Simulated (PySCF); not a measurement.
Timings for C4H6ClO2: PBE and PBE0

C4H6ClO2 (SMILES CC(CCl)C(=O)[O-]) has 13 atoms, and is taken here with a charge of −1 and with spin multiplicity 1. A TDDFT calculation at the PBE0/def2-SVPD level (201 basis functions) needed 43 s in PySCF, on 1 thread of an Arm Neoverse N1. Every run below took under a minute.

Neighbour distances: C–Cl 1.83 Å, C–O 1.23 Å, C–C 1.49 to 1.64 Å, C–H 1.09 Å. TDDFT calculations with polarisability, computed with PySCF 2.14.0 (with in-house routines). Settings: density fitting. Hardware for each run: 1 thread of an Arm Neoverse N1.

Method  Basis                        Lowest singlet excitation (eV)  HOMO–LUMO gap (eV)  Wall time  Notes
PBE     Sadlej pVTZ (230 functions)  4.40                            4.23                49 s       3 singlets and 5 triplets; Tamm–Dancoff; continuum solvent, tetrahydrofuran
PBE0    def2-SVPD (201 functions)    4.77                            5.62                43 s       6 singlets and 2 triplets

No ratio is drawn from the two times, since the runs differ in settings.

Each time is the wall time of a single run on a host shared with other jobs, which makes it rough. The results hold for the settings shown, and need not be converged.
